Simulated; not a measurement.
# The cost of calculations on CGaOSi

CGaOSi (SMILES [Si]#C[O][Ga]) has 4 atoms, and is taken here as neutral and with spin multiplicity 2. A run at the CCSD(T)/def2-SVP level (78 basis functions) took 17 s, on 1 thread of an Intel Xeon Platinum 8375C (Ice Lake). Every run below took under a minute.

Neighbour distances: Ga–O 1.89 Å, Si–C 1.71 Å, C–O 1.25 Å. Single points, run with an electronic-structure code. Settings: unrestricted. Each one ran with 1 thread of an Intel Xeon Platinum 8375C (Ice Lake).

| Method | Basis | Energy (hartree) | Correlation energy (hartree) | Dipole (D) | Wall time | Notes |
| --- | --- | --- | --- | --- | --- | --- |
| PBE0 | def2-TZVPD (174 functions) | −2327.14449 | – | 4.80 | 16 s | also forces |
| MP2 | def2-TZVPP (152 functions) | −2325.52616 | −0.63714 | – | 28 s | 16 frozen orbitals |
| CCSD(T) | def2-SVP (78 functions) | −2324.99598 | −0.59378 | – | 17 s | 16 frozen orbitals |

No ratio to PBE0/def2-TZVPD is drawn for MP2/def2-TZVPP or CCSD(T)/def2-SVP, since the runs differ in settings. ⟨S²⟩ of the unrestricted determinant reaches 1.09, against 0.75 for a pure spin state. The T1 diagnostic reaches 0.048, so coupled cluster is less dependable here than usual.

Another geometry was used too. Neighbour distances: Ga–O 1.76 Å, Si–C 1.73 Å, C–O 1.32 Å. Single point, run with an electronic-structure code. Settings: def2-SVP (78 functions); unrestricted; no search from other starts. r²SCAN-D4 took 4.5 s on 1 thread of an Intel Xeon Platinum 8375C (Ice Lake). Result: energy −2327.05432 hartree.

The CCSD(T)/def2-SVP run was launched with `dft run input.yaml --threads 1 --pin off --max-ram 2610MiB --events-out events.jsonl --progress --plain --runs-dir runs`.

Times are wall-clock times, each measured once on a host shared with other jobs, which makes it rough. The program was a development build of December 2026, and later builds may differ in speed. Unless noted, its times include a search for a lower state from other starts. Results belong to these settings; their convergence is not shown here.
